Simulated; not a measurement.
# C2H9GaO: results and run times by method

C2H9GaO (SMILES C[OH+][GaH2-][CH3]) has 13 atoms, and is taken here as neutral and with spin multiplicity 1. A run at the CCSD(T)/def2-SVP level (119 basis functions) finished in 17 s, on 2 threads of an Arm Neoverse V2. Every run below took under a minute.

Neighbour distances include: Ga–O 2.16 Å, Ga–C 1.98 Å, C–O 1.42 Å, Ga–H 1.58 to 1.59 Å. Single points, computed with an electronic-structure code. Hardware for each run: 2 threads of an Arm Neoverse V2.
- MP2 (def2-TZVPP, 267 functions; 12 frozen orbitals): 6.6 s; energy −2079.99297 hartree, correlation energy −0.85759 hartree
- CCSD(T) (def2-SVP, 119 functions; 12 frozen orbitals): 17 s; energy −2079.48556 hartree, correlation energy −0.77889 hartree

No cost ratio is given, since the runs differ in settings.

Another geometry was used too. Neighbour distances include: Ga–O 2.13 Å, Ga–C 2.01 Å, C–O 1.42 Å, Ga–H 1.56 to 1.57 Å. Single point, computed with an electronic-structure code. Settings: def2-SVP (119 functions); no search from other starts. r²SCAN-D4 took 2.2 s on 2 threads of an Arm Neoverse V2. Result: energy −2081.22153 hartree, HOMO–LUMO gap 6.09 eV.

The CCSD(T)/def2-SVP run was launched with `dft run input.yaml --threads 2 --pin off --max-ram 5220MiB --events-out events.jsonl --progress --plain --runs-dir runs`.

Times are wall-clock times, each measured once on a shared host, where other jobs can slow it. The program was a development build of December 2026, and later builds may differ in speed. Unless noted, its times include a search for a lower state from other starts. Results belong to these settings; their convergence is not shown here.
